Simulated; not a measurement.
C2H7AlBrO at 11 levels of theory: results, times and hardware

C2H7AlBrO (SMILES [Br-].[CH3][Al]([CH3])[OH]) has 12 atoms, and is taken here with a charge of −1 and with spin multiplicity 1. A run at the CCSD(T)/def2-TZVPPD level (338 basis functions) took 16 s, on one NVIDIA H100 GPU and 2 threads of an AMD EPYC 7R13 (Zen 3). Every run below took under a minute.

Neighbour distances: Al–O 1.69 Å, Al–C 1.95 to 1.97 Å, O–H 0.98 Å, C–H 1.09 to 1.10 Å. No bond of normal length joins Br and C2H7AlO, which come within 2.31 Å. Single points, computed with an electronic-structure code.

Method     Basis                        Energy (hartree)  Correlation energy (hartree)  Wall time  Hardware                                            Notes
BLYP-D4    def2-TZVPPD (338 functions)  −2972.47348       –                             3.8 s      1 × NVIDIA H100 + 2 threads, AMD EPYC 7R13 (Zen 3)
PBE-D4     def2-TZVPPD (338 functions)  −2971.77292       –                             2.8 s      1 × NVIDIA H100 + 2 threads, AMD EPYC 7R13 (Zen 3)
B97M-V     def2-TZVPPD (338 functions)  −2971.94743       –                             4.7 s      1 × NVIDIA H100 + 2 threads, AMD EPYC 7R13 (Zen 3)
r²SCAN-D4  def2-TZVPPD (338 functions)  −2972.36236       –                             3.0 s      1 × NVIDIA H100 + 2 threads, AMD EPYC 7R13 (Zen 3)
HF         STO-3G (49 functions)        −2936.37860       –                             0.40 s     2 threads, AMD EPYC 7R13 (Zen 3)
B3LYP-D4   def2-TZVPPD (338 functions)  −2972.56811       –                             2.6 s      1 × NVIDIA H100 + 2 threads, AMD EPYC 7R13 (Zen 3)
HSE06-D4   def2-TZVPPD (338 functions)  −2971.88854       –                             3.3 s      1 × NVIDIA H100 + 2 threads, AMD EPYC 7R13 (Zen 3)
ωB97M-V    def2-TZVPPD (338 functions)  −2972.25480       –                             5.5 s      1 × NVIDIA H100 + 2 threads, AMD EPYC 7R13 (Zen 3)
B2PLYP     def2-TZVPPD (338 functions)  −2971.86590       –                             5.0 s      1 × NVIDIA H100 + 2 threads, AMD EPYC 7R13 (Zen 3)  17 frozen orbitals
MP2        def2-QZVPPD (597 functions)  −2970.65225       −1.34834                      6.0 s      1 × NVIDIA H100 + 2 threads, AMD EPYC 7R13 (Zen 3)  17 frozen orbitals
CCSD(T)    def2-TZVPPD (338 functions)  −2970.30166       −1.06037                      16 s       1 × NVIDIA H100 + 2 threads, AMD EPYC 7R13 (Zen 3)  17 frozen orbitals

No ratio to PBE-D4/def2-TZVPPD is drawn for the higher levels, because of different settings or a GPU on a shared host.

The CCSD(T)/def2-TZVPPD run was launched with:
    dft run in.yaml --threads 2 --pin off --events-out ev --progress --plain --max-ram 22528MiB --backend cuda --devices 0, --max-vram 18GiB

Each time is the wall time of a single run on a host shared with other jobs, which makes it rough. Other jobs may have used the GPU too. The times of the program are those of a development build of December 2026. Unless noted, its times include a search for a lower state from other starts. The results hold for the settings shown, and need not be converged.
